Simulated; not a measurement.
# Timings for C2H5AlO2: PBE, CCSD(T) and more

C2H5AlO2 (SMILES C=C[O][AlH][OH]) has 10 atoms, and is taken here as neutral and with spin multiplicity 1. A run at the CCSD(T)/def2-TZVPP level (236 basis functions) needed 1.8 min, on 4 threads of an Arm Neoverse V1. Every run below took under five minutes.

Neighbour distances include: Al–O 1.69 to 1.70 Å, C–O 1.34 Å, C–C 1.33 Å, Al–H 1.57 Å. Single points, computed with an electronic-structure code. Each one ran with 4 threads of an Arm Neoverse V1.

| Method | Basis | Energy (hartree) | Correlation energy (hartree) | HOMO–LUMO gap (eV) | Dipole (D) | Wall time | Notes |
| --- | --- | --- | --- | --- | --- | --- | --- |
| PBE-D4 | def2-TZVPP (236 functions) | −471.88285 | – | 4.49 | 0.84 | 2.6 s | also forces |
| r²SCAN-D4 | def2-TZVPP (236 functions) | −472.13595 | – | 5.08 | 0.89 | 4.2 s | also forces |
| B3LYP-D4 | def2-TZVPP (236 functions) | −472.32422 | – | 6.01 | 0.84 | 3.6 s | also forces |
| PBE0-D4 | def2-TZVPP (236 functions) | −471.91199 | – | 6.45 | – | 2.4 s |  |
| ωB97X-V | def2-TZVPP (236 functions) | −472.16603 | – | 10.69 | – | 7.0 s |  |
| B2PLYP | def2-TZVPP (236 functions) | −472.00290 | – | – | – | 4.8 s | 9 frozen orbitals |
| MP2 | def2-QZVPP (448 functions) | −471.44213 | −0.93968 | – | – | 18 s | 9 frozen orbitals |
| CCSD(T) | def2-TZVPP (236 functions) | −471.41977 | −0.93594 | – | – | 1.8 min | 9 frozen orbitals |

On like hardware and at like settings, r²SCAN-D4/def2-TZVPP took about 1.6 times as long as PBE-D4/def2-TZVPP, and B3LYP-D4/def2-TZVPP about 1.4 times. No ratio to PBE-D4/def2-TZVPP is drawn for the other higher levels, since the runs differ in settings.

The CCSD(T)/def2-TZVPP run was launched with `dft run in.yaml --threads 4 --pin off --events-out ev --progress --plain --max-ram 10444MiB`.

Times are wall-clock times, each measured once on a host shared with other jobs, which makes it rough. The times of the program are those of a development build of December 2026. Unless noted, its times include a search for a lower state from other starts. The results hold for the settings shown, and need not be converged.
